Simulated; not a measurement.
# C2H6GaOP: results and run times by method

C2H6GaOP has 11 atoms, and is taken here as neutral and with spin multiplicity 1. A run at the CCSD(T)/def2-TZVPP level (267 basis functions) finished in 4.7 min, on 4 threads of an Arm Neoverse V1. Every run below took under five minutes.

Neighbour distances include: Ga–P 2.30 Å, Ga–O 1.83 Å, Ga–C 1.98 to 2.38 Å, C–O 1.43 Å. Single points, run with an electronic-structure code. Hardware for each run: 4 threads of an Arm Neoverse V1.

| Method | Basis | Energy (hartree) | Correlation energy (hartree) | HOMO–LUMO gap (eV) | Dipole (D) | Wall time | Notes |
| --- | --- | --- | --- | --- | --- | --- | --- |
| LDA | def2-TZVPP (267 functions) | −2415.76534 | – | 4.23 | – | 1.7 s |  |
| BLYP-D4 | def2-TZVPP (267 functions) | −2421.36452 | – | 4.28 | – | 2.7 s |  |
| B97M-V | def2-TZVPP (267 functions) | −2420.85588 | – | 4.72 | – | 13 s |  |
| r²SCAN-D4 | def2-TZVPP (267 functions) | −2421.21455 | – | 4.76 | 2.17 | 7.0 s | also forces |
| HSE06-D4 | def2-TZVPP (267 functions) | −2420.76592 | – | 5.61 | – | 4.9 s |  |
| LC-ωPBE | def2-TZVPP (267 functions) | −2420.88167 | – | 10.99 | – | 3.7 s |  |
| PBE0-D4 | def2-TZVPP (267 functions) | −2420.78192 | – | 6.36 | – | 4.5 s |  |
| B2PLYP | def2-TZVPP (267 functions) | −2420.72004 | – | – | – | 8.5 s | 17 frozen orbitals |
| MP2 | def2-QZVPP (510 functions) | −2419.46589 | −1.26064 | – | – | 33 s | 17 frozen orbitals |
| RPA@PBE | def2-TZVPP (267 functions) | −2419.61848 | −1.55086 | – | – | 8.0 s | 17 frozen orbitals |
| CCSD(T) | def2-TZVPP (267 functions) | −2419.18464 | −1.03626 | – | – | 4.7 min | 17 frozen orbitals |

With matching settings and hardware, B2PLYP/def2-TZVPP took about 5.0 times as long as LDA/def2-TZVPP, RPA@PBE/def2-TZVPP about 4.7 times and CCSD(T)/def2-TZVPP about 160 times. No ratio to LDA/def2-TZVPP is drawn for r²SCAN-D4/def2-TZVPP or MP2/def2-QZVPP, since the runs differ in settings.

The CCSD(T)/def2-TZVPP run was launched with `dft run in.yaml --threads 4 --pin off --events-out ev --progress --plain --max-ram 10444MiB`.

Each time is the wall time of a single run on a host shared with other jobs, which makes it rough. The times of the program are those of a development build of December 2026. Unless noted, its times include a search for a lower state from other starts. Results belong to these settings; their convergence is not shown here.
